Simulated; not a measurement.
# What HF and B3LYP5 cost for CH7GeNSi

CH7GeNSi has 11 atoms, and is taken here with a charge of +1 and with spin multiplicity 2. A run at the B3LYP5/pcseg-2 level (235 basis functions) took 3.0 s, on 4 threads of an Intel Xeon 6975P-C (Granite Rapids). Every run below took under a minute.

Neighbour distances include: Ge–Si 2.30 Å, Ge–N 1.84 Å, Ge–C 2.00 Å, Si–C 1.89 Å. Single points, run with an electronic-structure code. Each run used 4 threads of an Intel Xeon 6975P-C (Granite Rapids).

| Method | Basis | Energy (hartree) | Wall time | Notes |
| --- | --- | --- | --- | --- |
| HF | cc-pVDZ (108 functions) | −2460.33793 | 1.4 s | restricted open-shell |
| B3LYP5 | pcseg-2 (235 functions) | −2463.14660 | 3.0 s | unrestricted; no search from other starts |
| ωB97X-V | def2-SVPD (158 functions) | −2462.54128 | 23 s | unrestricted; also forces |

No ratio to HF/cc-pVDZ is drawn for B3LYP5/pcseg-2 or ωB97X-V/def2-SVPD, since the runs differ in settings.

The B3LYP5/pcseg-2 run was launched with `dft run in.yaml --threads 4 --pin off --events-out ev --progress --plain --max-ram 10444MiB`.

Times are wall-clock times, each measured once on a shared host, where other jobs can slow it. The times of the program are those of a development build of December 2026. Unless noted, its times include a search for a lower state from other starts. Results belong to these settings; their convergence is not shown here.
